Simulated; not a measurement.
# The cost of calculations on Fe3Ge

The system is a crystal of composition Fe3Ge. A run at the r²SCAN level (8 atoms, 7×7×8 k mesh) needed 27 s, on 2 threads of an Arm Neoverse V1. Every run below took under a minute.

Cell: 8 atoms, space group P6_3/mmc, edges of 5.169, 5.169 and 4.222 Å, angles of 90°, 90° and 120°, 12.21 Å³ per atom. Single points with forces and stress, computed with an electronic-structure code. Settings: a 7×7×8 k mesh; no spin polarisation. Hardware for each run: 2 threads of an Arm Neoverse V1.

| Method | Basis | Gap (eV) | Pressure (GPa) | Largest force (eV/Å) | Wall time |
| --- | --- | --- | --- | --- | --- |
| PBE | PAW (an earlier set), 420 eV | none | −16.3 | 0.402 | 12 s |
| r²SCAN | PAW (an earlier set), 500 eV | none | −23.2 | 0.365 | 27 s |

No ratio is drawn from the two times, since the runs differ in settings.

The r²SCAN run was launched with `dft run input.yaml --threads 2 --pin off --max-ram 5632MiB --backend cpu --events-out ev --progress --plain --runs-dir out`.

Each time is the wall time of a single run on a shared host, where other jobs can slow it. The program was a development build of December 2026, and later builds may differ in speed. The results hold for the settings shown, and need not be converged.
